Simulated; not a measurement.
# CH4BF3 at 2 levels of theory: results, times and hardware

CH4BF3 has 9 atoms, and is taken here as neutral and with spin multiplicity 1. A geometry optimisation at the B3LYP-D4/def2-SVP level (90 basis functions) took 23 s, on 2 threads of an Arm Neoverse V2. Every run below took under five minutes.

Neighbour distances at the start: B–F 1.31 to 1.36 Å, C–H 1.08 to 1.10 Å. No bond of normal length joins BF3 and CH4, which come within 2.19 Å. Geometry optimisation, computed with an electronic-structure code. Settings: def2-SVP (90 functions). B3LYP-D4 took 23 s on 2 threads of an Arm Neoverse V2. Result: energy −364.81014 hartree, dipole 0.24 D.

Neighbour distances at the start: B–F 1.30 Å, C–H 1.08 Å. No bond of normal length joins CH4 and BF3, which come within 2.70 Å. Geometry optimisation, run with an electronic-structure code. Settings: def2-mTZVP (107 functions); unrestricted. PBE-D4 took 95 s on 2 threads of an Arm Neoverse N1. Result: energy −364.83929 hartree, dipole 0.22 D.

The B3LYP-D4/def2-SVP run was launched with `dft run input.yaml --threads 2 --pin off --max-ram 3072MiB --backend cpu --events-out ev --progress --plain --runs-dir out`.

Times are wall-clock times, each measured once on a host shared with other jobs, which makes it rough. The program was a development build of December 2026, and later builds may differ in speed. Unless noted, its times include a search for a lower state from other starts. The results hold for the settings shown, and need not be converged.
